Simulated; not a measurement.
# How long does CCSD(T) take for C2H6BN?

C2H6BN has 10 atoms, and is taken here as neutral and with spin multiplicity 1. A run at the CCSD(T)/def2-TZVPP level (208 basis functions) finished in 72 s, on 2 threads of an Arm Neoverse V2. Every run below took under five minutes.

Neighbour distances include: C–N 1.28 to 1.44 Å, C–C 1.50 Å, B–C 1.53 Å, N–H 1.01 Å. Single points, computed with an electronic-structure code. Settings: def2-TZVPP (208 functions). Each one ran with 2 threads of an Arm Neoverse V2.

| Method | Energy (hartree) | Correlation energy (hartree) | HOMO–LUMO gap (eV) | Wall time | Notes |
| --- | --- | --- | --- | --- | --- |
| PBE-D4 | −159.16928 | – | – | 2.0 s |  |
| r²SCAN-D4 | −159.28090 | – | – | 4.3 s |  |
| B3LYP-D4 | −159.39707 | – | – | 2.3 s |  |
| PBE0-D4 | −159.18416 | – | 6.69 | 2.6 s |  |
| ωB97M-V | −159.29558 | – | – | 7.0 s |  |
| CCSD(T) | −159.01647 | −0.71539 | – | 72 s | 4 frozen orbitals |

At the same numerical settings on the same kind of machine, r²SCAN-D4 took about 2.1 times as long as PBE-D4, ωB97M-V about 3.5 times and CCSD(T) about 36 times.

The CCSD(T) run was launched with `dft run in.yaml --threads 2 --pin off --events-out ev --progress --plain --max-ram 4352MiB`.

Each time is the wall time of a single run on a shared host, where other jobs can slow it. The times of the program are those of a development build of December 2026. Unless noted, its times include a search for a lower state from other starts. Results belong to these settings; their convergence is not shown here.
